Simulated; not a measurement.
# The cost of calculations on AlSiH2OF

AlSiH2OF (SMILES O=[SiH][AlH][F]) has 6 atoms, and is taken here as neutral and with spin multiplicity 1. A run at the CCSD(T)/def2-TZVPP level (174 basis functions) needed 34 s, on 2 threads of an Arm Neoverse V2.

Neighbour distances include: Al–Si 2.48 Å, Si–O 1.52 Å, Al–F 1.64 Å, Si–H 1.50 Å. Single points, computed with an electronic-structure code. Settings: def2-TZVPP (174 functions). Hardware for each run: 2 threads of an Arm Neoverse V2.
- PBE-D4: 2.0 s; energy −707.89660 hartree
- r²SCAN-D4: 3.7 s; energy −708.21894 hartree
- B3LYP-D4: 2.3 s; energy −708.40322 hartree
- PBE0-D4: 2.1 s; energy −707.93603 hartree, HOMO–LUMO gap 4.29 eV
- ωB97M-V: 7.0 s; energy −708.26680 hartree
- CCSD(T) (12 frozen orbitals): 34 s; energy −707.19192 hartree, correlation energy −0.71867 hartree

On like hardware and at like settings, r²SCAN-D4 took about 1.9 times as long as PBE-D4, ωB97M-V about 3.5 times and CCSD(T) about 17 times.

The CCSD(T) run was launched with `dft run in.yaml --threads 2 --pin off --events-out ev --progress --plain --max-ram 4352MiB`.

Each time is the wall time of a single run on a shared host, where other jobs can slow it. The times of the program are those of a development build of December 2026. Unless noted, its times include a search for a lower state from other starts. Results belong to these settings; their convergence is not shown here.
